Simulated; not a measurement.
The cost of calculations on Na4Li2

Na4Li2 has 6 atoms, and is taken here as neutral and with spin multiplicity 1. A run at the CCSD(T)/def2-TZVPP level (166 basis functions) took 56 s, on 4 threads of an Arm Neoverse V2, building on an earlier run.

Neighbour distances: Na–Na 3.61 to 3.74 Å, Na–Li 3.08 to 3.43 Å, Li–Li 2.88 Å. Single points, run with an electronic-structure code. Settings: no search from other starts. Each run used 4 threads of an Arm Neoverse V2.

Method    Basis                       Energy (hartree)  Correlation energy (hartree)  HOMO–LUMO gap (eV)  Dipole (D)  Wall time  Notes
BLYP      def2-TZVP (156 functions)   −664.21264        –                             1.24                –           1.9 s      started from an earlier run
PBE       def2-TZVP (156 functions)   −663.71934        –                             1.27                –           1.4 s      started from an earlier run
r²SCAN    def2-TZVP (156 functions)   −664.07540        –                             1.39                0.34        4.2 s      started from an earlier run; also forces
HF        6-31G (70 functions)        −662.26255        –                             4.36                –           0.30 s
HSE06     def2-TZVP (156 functions)   −663.75880        –                             1.49                –           1.8 s      started from an earlier run
PBE0      def2-TZVP (156 functions)   −663.78013        –                             2.10                –           1.8 s      started from an earlier run
r²SCANh   def2-TZVP (156 functions)   −664.06388        –                             1.70                –           4.0 s      started from an earlier run
PBE-QIDH  def2-TZVP (156 functions)   −663.62859        –                             –                   –           3.1 s      4 frozen orbitals; started from an earlier run
MP2       def2-TZVP (156 functions)   −663.10785        −0.79889                      –                   –           1.3 s      4 frozen orbitals; started from an earlier run
RPA@PBE   def2-TZVP (156 functions)   −663.56795        −1.28165                      –                   –           2.9 s      4 frozen orbitals; started from an earlier run
CCSD(T)   def2-TZVPP (166 functions)  −663.17681        −0.86737                      –                   –           56 s       4 frozen orbitals; started from an earlier run

No ratio to PBE/def2-TZVP is drawn for the higher levels, because of different settings or a start from an earlier run.

The CCSD(T)/def2-TZVPP run was launched with:
    dft run in.yaml --threads 4 --pin off --events-out ev --progress --plain --max-ram 3916MiB

Times are wall-clock times, each measured once on a host shared with other jobs, which makes it rough. The program was a development build of December 2026, and later builds may differ in speed. Results belong to these settings; their convergence is not shown here.
